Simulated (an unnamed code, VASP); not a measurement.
# The cost of calculations on Na3Ag5Cl8

The system is a periodic cell of composition Na3Ag5Cl8. A run at the HSE06 level (64 atoms, 1×1×1 k mesh) needed 14 min in VASP, on one NVIDIA H100 GPU and 1 MPI rank on an AMD EPYC 7R13 (Zen 3).

Cell: 64 atoms, space group P1, edges of 11.000 Å, angles of 90°, 20.80 Å³ per atom. Single points with forces and stress, computed with VASP 6.6.1. Settings: plane waves to 520 eV with PAW (Ag, Cl, Na_pv); no spin polarisation.

| Method | k mesh | Gap (eV) | Pressure (GPa) | Largest force (eV/Å) | Wall time | Hardware | Notes |
| --- | --- | --- | --- | --- | --- | --- | --- |
| PBEsol | 1×1×1 shifted | 2.32 | −0.1 | 0.025 | 6.5 min | 1 × NVIDIA H100 + 1 MPI rank, AMD EPYC 7R13 (Zen 3) | symmetry off; also fields on a grid |
| r²SCAN | 1×1×1 | 2.15 | 1.8 | 0.276 | 70 min | 1 MPI rank, Intel Xeon Platinum 8259CL (Cascade Lake) |  |
| HSE06 | 1×1×1 | 3.09 | 2.9 | 0.256 | 14 min | 1 × NVIDIA H100 + 1 MPI rank, AMD EPYC 7R13 (Zen 3) | PRECFOCK = Fast |

No ratio to PBEsol is drawn for r²SCAN or HSE06, since the runs differ in hardware or settings. The times of r²SCAN and HSE06 include a first step with PBE, which took 15 min and 92 s.

The cell is the same as above. Single points with forces, populations and analysis of states, run with the unnamed code. Settings: a 1×1×1 k mesh; no spin polarisation. Each run used one NVIDIA GB200 GPU and 8 threads of an Arm Neoverse V2.

| Method | Basis | Gap (eV) | Largest force (eV/Å) |
| --- | --- | --- | --- |
| r²SCAN | PAW, 500 eV | 2.20 | 0.262 |
| HSE06 | PAW, 420 eV | 3.10 | 0.268 |

Each step of the HSE06 (VASP) run was launched with `mpirun -np 1 vasp_gam > vasp.out`.

Times are wall-clock times, each measured once on a host shared with other jobs, which makes it rough. Other jobs may have used the GPU too. The unnamed code was a development build of December 2026. Gaps are read on the k mesh, which can miss the band edges. The results hold for the settings shown, and need not be converged.
